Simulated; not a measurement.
# The cost of calculations on B19N17

The system is a supercell of composition B19N17 with a charge of −1 per cell. A run at the HSE06 level (36 atoms, 1×1×1 shifted k mesh) took 14 s, on 8 threads of an AMD EPYC 9R45 (Zen 5), building on an earlier run. Every run below took under a minute.

Cell: 36 atoms, edges of 7.465, 7.465 and 6.495 Å, angles of 90°, 90° and 120°, 8.71 Å³ per atom. Single points with forces, computed with an electronic-structure code. Settings: a 1×1×1 shifted k mesh; spin-polarised; total moment held. Each one ran with 8 threads of an AMD EPYC 9R45 (Zen 5).

| Method | Basis | Gap (eV) | Largest force (eV/Å) | Net moment (μB) | Wall time | Notes |
| --- | --- | --- | --- | --- | --- | --- |
| PBE | PAW (an earlier set), 550 eV | 0.79 | 0.013 | 1.00 | 2.4 s |  |
| r²SCAN | PAW (an earlier set), 500 eV | 1.28 | 0.122 | 1.00 | 3.7 s |  |
| HSE06 | PAW (an earlier set), 420 eV | 1.85 | 0.219 | 1.00 | 14 s | started from an earlier run; also populations, field gradients and analysis of states |

No ratio to PBE is drawn for r²SCAN or HSE06, since the runs differ in settings.

The HSE06 run was launched with `dft run input.yaml --threads 8 --pin off --max-ram 18841MiB --backend cpu --events-out ev --progress --plain --runs-dir out`.

Times are wall-clock times, each measured once on a shared host, where other jobs can slow it. The times of the program are those of a development build of December 2026. With spin, its times can include a search for a lower state. Gaps lie between the cell's highest filled and lowest empty level on the k mesh. The 1×1×1 mesh is coarse, and a denser one would cost more. Results belong to these settings; their convergence is not shown here.
